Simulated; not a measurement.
# What HF and r²SCAN cost for C3H6Na

C3H6Na has 10 atoms, and is taken here with a charge of +1 and with spin multiplicity 1. A run at the r²SCAN-D4/def2-SVP level (87 basis functions) took 1.8 s, on 2 threads of an Arm Neoverse V1. Every run below took under ten seconds.

Neighbour distances: C–C 1.49 to 1.52 Å, C–H 1.08 to 1.09 Å. No bond of normal length joins C3H6 and Na, which come within 3.02 Å. Single points, computed with an electronic-structure code. Each run used 2 threads of an Arm Neoverse V1.
- r²SCAN-D4 (def2-SVP, 87 functions; no search from other starts): 1.8 s; energy −279.74820 hartree
- HF (STO-3G, 30 functions): 0.12 s; energy −275.46160 hartree

No ratio is drawn from the two times, since the runs differ in settings.

The r²SCAN-D4/def2-SVP run was launched with `dft run input.yaml --threads 2 --pin off --max-ram 4350MiB --events-out events.jsonl --progress --plain --runs-dir runs`.

Times are wall-clock times, each measured once on a shared host, where other jobs can slow it. The program was a development build of December 2026, and later builds may differ in speed. Unless noted, its times include a search for a lower state from other starts. Results belong to these settings; their convergence is not shown here.
